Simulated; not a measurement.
# The cost of calculations on C3H6OS2

C3H6OS2 (SMILES CCOC(=S)S) has 12 atoms, and is taken here as neutral and with spin multiplicity 1. A run at the CCSD(T)/def2-TZVPP level (292 basis functions) finished in 3.6 s, on one NVIDIA H100 GPU and 2 threads of an AMD EPYC 7R13 (Zen 3).

Neighbour distances include: C–S 1.63 to 1.77 Å, C–O 1.32 to 1.43 Å, C–C 1.50 Å, S–H 1.34 Å. Single points, run with an electronic-structure code. Hardware for each run: one NVIDIA H100 GPU and 2 threads of an AMD EPYC 7R13 (Zen 3).

| Method | Basis | Energy (hartree) | Correlation energy (hartree) | HOMO–LUMO gap (eV) | Dipole (D) | Wall time | Notes |
| --- | --- | --- | --- | --- | --- | --- | --- |
| PBE-D4 | def2-TZVPP (292 functions) | −989.06256 | – | 3.13 | 3.70 | 2.3 s | also forces |
| r²SCAN-D4 | def2-TZVPP (292 functions) | −989.46840 | – | 3.47 | 3.84 | 2.3 s | also forces |
| B3LYP-D4 | def2-TZVPP (292 functions) | −989.67974 | – | 4.72 | 3.79 | 2.7 s | also forces |
| PBE0-D4 | def2-TZVPP (292 functions) | −989.13323 | – | 5.17 | – | 2.1 s |  |
| ωB97X-V | def2-TZVPP (292 functions) | −989.44160 | – | 9.63 | – | 3.0 s |  |
| B2PLYP | def2-TZVPP (292 functions) | −989.21322 | – | – | – | 2.7 s | 14 frozen orbitals |
| MP2 | def2-QZVPP (548 functions) | −988.29927 | −1.17205 | – | – | 3.3 s | 14 frozen orbitals |
| CCSD(T) | def2-TZVPP (292 functions) | −988.28935 | −1.19336 | – | – | 3.6 s | 14 frozen orbitals |

No ratio to PBE-D4/def2-TZVPP is drawn for the higher levels, because of different settings or a GPU on a shared host.

The CCSD(T)/def2-TZVPP run was launched with `dft run in.yaml --threads 2 --pin off --events-out ev --progress --plain --max-ram 20480MiB --backend cuda --devices 0, --max-vram 18GiB`.

Each time is the wall time of a single run on a shared host, where other jobs can slow it. Other jobs may have used the GPU too. The program was a development build of December 2026, and later builds may differ in speed. Unless noted, its times include a search for a lower state from other starts. Results belong to these settings; their convergence is not shown here.
